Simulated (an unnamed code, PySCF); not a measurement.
# What r²SCAN and CCSD(T) cost for C5H6N2O2

C5H6N2O2 (SMILES COc1cnc(C=O)[nH]1) has 15 atoms, and is taken here as neutral and with spin multiplicity 1. A run at the CCSD(T)/def2-SVP level (156 basis functions) took 4.2 min in the unnamed code, on 2 threads of an AMD EPYC (Zen 3).

Neighbour distances include: C–O 1.23 to 1.43 Å, C–N 1.34 to 1.39 Å, C–C 1.41 to 1.45 Å, N–H 1.02 Å. Single points, run with the unnamed code. Each one ran with 2 threads of an AMD EPYC (Zen 3).

| Method | Basis | Energy (hartree) | Correlation energy (hartree) | Wall time | Notes |
| --- | --- | --- | --- | --- | --- |
| MP2 | def2-TZVPP (363 functions) | −453.26204 | −1.66273 | 59 s | 9 frozen orbitals |
| CCSD(T) | def2-SVP (156 functions) | −452.51736 | −1.43740 | 4.2 min | 9 frozen orbitals |

No cost ratio is given, since the runs differ in settings.

Another geometry was used too. Neighbour distances include: C–O 1.21 to 1.41 Å, C–N 1.32 to 1.38 Å, C–C 1.39 to 1.44 Å, N–H 1.01 Å. TDDFT calculation with polarisability and fields on a grid, run with PySCF 2.14.0 (with in-house routines). Settings: def2-SVPD (234 functions); density fitting; PBE0 (6 singlets and 2 triplets). Result: lowest singlet excitation 3.92 eV, HOMO–LUMO gap 5.01 eV.

Another geometry was used too. Neighbour distances include: C–O 1.20 to 1.42 Å, C–N 1.32 to 1.38 Å, C–C 1.39 to 1.44 Å, N–H 1.01 Å. Single point, run with the unnamed code. Settings: def2-SVP (156 functions); no search from other starts. r²SCAN-D4 took 8.1 s on 2 threads of an AMD EPYC (Zen 3). Result: energy −453.48660 hartree, HOMO–LUMO gap 3.56 eV.

The CCSD(T)/def2-SVP run was launched with `dft run input.yaml --threads 2 --pin off --max-ram 5220MiB --events-out events.jsonl --progress --plain --runs-dir runs`.

Each time is the wall time of a single run on a host shared with other jobs, which makes it rough. The unnamed code was a development build of December 2026, and later builds may differ in speed. Unless noted, its times include a search for a lower state from other starts. The results hold for the settings shown, and need not be converged.
